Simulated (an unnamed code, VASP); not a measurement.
# Timings for HfPbO3: PBEsol and r²SCAN

The system is a crystal of composition HfPbO3. A relaxation of cell and atoms at the r²SCAN+rVV10 level (10 atoms, 6×6×6 k mesh) took 45 min in VASP, with 1 MPI rank on an Intel Xeon.

Starting cell: 10 atoms, space group Pm-3m, edges of 5.954 Å, angles of 60°, 14.92 Å³ per atom. Relaxation of cell and atoms, computed with VASP 6.6.1. Settings: plane waves to 660 eV with PAW (Hf_pv, O, Pb_d); a 6×6×6 k mesh; no spin polarisation. r²SCAN+rVV10 took 45 min with 1 MPI rank on an Intel Xeon. Result: relaxed volume 14.87 Å³/atom, no gap.

The time of r²SCAN+rVV10 includes a first relaxation with PBE, which took 9.8 min.

Starting cell: 10 atoms, space group Fm-3m, edges of 5.877 Å, angles of 60°, 14.35 Å³ per atom. Relaxation of cell and atoms, computed with the unnamed code. Further output: fields on a grid. Settings: plane waves to 420 eV with PAW; a 4×4×4 k mesh; no spin polarisation; PBEsol. Result: relaxed volume 14.92 Å³/atom, no gap.

Each step of the r²SCAN+rVV10 run was launched with `mpirun -np 1 vasp_std > vasp.out`.

Times are wall-clock times, each measured once on a host shared with other jobs, which makes it rough. The unnamed code was a development build of December 2026. Results belong to these settings; their convergence is not shown here.
